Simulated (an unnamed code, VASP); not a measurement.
# What r²SCAN cost for SrPd2O3

The system is a crystal of composition SrPd2O3. A relaxation of cell and atoms at the r²SCAN+rVV10 level (6 atoms, 6×6×8 k mesh) took 37 s in the unnamed code, on 2 threads of an Arm Neoverse V1.

Starting cell: 6 atoms, space group P6/mmm, edges of 5.307, 5.307 and 3.161 Å, angles of 90°, 90° and 120°, 12.85 Å³ per atom. Relaxation of cell and atoms, computed with the unnamed code. Settings: plane waves to 500 eV with PAW; a 6×6×8 k mesh; no spin polarisation. r²SCAN+rVV10 took 37 s on 2 threads of an Arm Neoverse V1. Result: relaxed volume 12.98 Å³/atom, no gap.

The cell is the same as at the start above. Single point with forces, stress and fields on a grid, run with VASP 6.6.1. Settings: plane waves to 600 eV with PAW (O, Pd, Sr_sv); a 6×6×6 k mesh; no spin polarisation; PBEsol. Result: no gap, pressure 0.0 GPa.

The r²SCAN+rVV10 run was launched with `dft run input.yaml --threads 2 --pin off --max-ram 2211MiB --backend cpu --events-out ev --progress --plain --runs-dir out`.

Each time is the wall time of a single run on a host shared with other jobs, which makes it rough. The times of the unnamed code are those of a development build of December 2026. The results hold for the settings shown, and need not be converged.
